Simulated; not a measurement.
# The cost of calculations on CuSi2H4Cl

CuSi2H4Cl (SMILES [SiH3][SiH+][Cu-][Cl]) has 8 atoms, and is taken here as neutral and with spin multiplicity 1. A run at the CCSD(T)/def2-SVP level (105 basis functions) needed 14 s, on 2 threads of an Arm Neoverse V2. Every run below took under a minute.

Neighbour distances: Cu–Cl 2.10 Å, Cu–Si 2.18 Å, Si–Si 2.36 Å, Si–H 1.49 to 1.51 Å. Single points, computed with an electronic-structure code. Each run used 2 threads of an Arm Neoverse V2.

| Method | Basis | Energy (hartree) | Correlation energy (hartree) | HOMO–LUMO gap (eV) | Dipole (D) | Wall time | Notes |
| --- | --- | --- | --- | --- | --- | --- | --- |
| PBE0 | def2-TZVPD (216 functions) | −2681.52352 | – | 3.06 | 7.20 | 13 s | also forces |
| MP2 | def2-TZVPP (246 functions) | −2679.98170 | −1.32061 | – | – | 8.7 s | 20 frozen orbitals |
| CCSD(T) | def2-SVP (105 functions) | −2678.83299 | −0.76843 | – | – | 14 s | 20 frozen orbitals |

No ratio to PBE0/def2-TZVPD is drawn for MP2/def2-TZVPP or CCSD(T)/def2-SVP, since the runs differ in settings.

Another geometry was used too. Neighbour distances: Cu–Cl 2.11 Å, Cu–Si 2.24 Å, Si–Si 2.37 Å, Si–H 1.47 to 1.50 Å. Single point, computed with an electronic-structure code. Settings: def2-SVP (105 functions); no search from other starts. r²SCAN-D4 took 2.8 s on 2 threads of an Arm Neoverse V2. Result: energy −2681.46891 hartree, HOMO–LUMO gap 1.24 eV.

The CCSD(T)/def2-SVP run was launched with `dft run input.yaml --threads 2 --pin off --max-ram 4350MiB --events-out events.jsonl --progress --plain --runs-dir runs`.

Times are wall-clock times, each measured once on a shared host, where other jobs can slow it. The times of the program are those of a development build of December 2026. Unless noted, its times include a search for a lower state from other starts. Results belong to these settings; their convergence is not shown here.
